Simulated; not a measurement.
# C4H8F2O2: results and run times by method

C4H8F2O2 (SMILES COC(F)OC(C)F) has 16 atoms, and is taken here as neutral and with spin multiplicity 1. A run at the CCSD(T)/def2-SVP level (152 basis functions) took 63 s, on 4 threads of an Arm Neoverse V1.

Neighbour distances: C–F 1.34 to 1.37 Å, C–O 1.36 to 1.40 Å, C–C 1.50 Å, C–H 1.10 to 1.12 Å. Single points, run with an electronic-structure code. Each one ran with 4 threads of an Arm Neoverse V1.

| Method | Basis | Energy (hartree) | Correlation energy (hartree) | Wall time | Notes |
| --- | --- | --- | --- | --- | --- |
| MP2 | def2-TZVPP (360 functions) | −506.58753 | −1.64365 | 11 s | 8 frozen orbitals |
| CCSD(T) | def2-SVP (152 functions) | −505.71579 | −1.37772 | 63 s | 8 frozen orbitals |

No cost ratio is given, since the runs differ in settings.

Another geometry was used too. Neighbour distances: C–F 1.36 to 1.37 Å, C–O 1.36 to 1.42 Å, C–C 1.52 Å, C–H 1.08 to 1.12 Å. Single point, run with an electronic-structure code. Settings: def2-SVP (152 functions); no search from other starts. r²SCAN-D4 took 2.0 s on 4 threads of an Arm Neoverse V1. Result: energy −506.72989 hartree.

The CCSD(T)/def2-SVP run was launched with `dft run input.yaml --threads 4 --pin off --max-ram 7830MiB --events-out events.jsonl --progress --plain --runs-dir runs`.

Times are wall-clock times, each measured once on a shared host, where other jobs can slow it. The times of the program are those of a development build of December 2026. Unless noted, its times include a search for a lower state from other starts. Results belong to these settings; their convergence is not shown here.
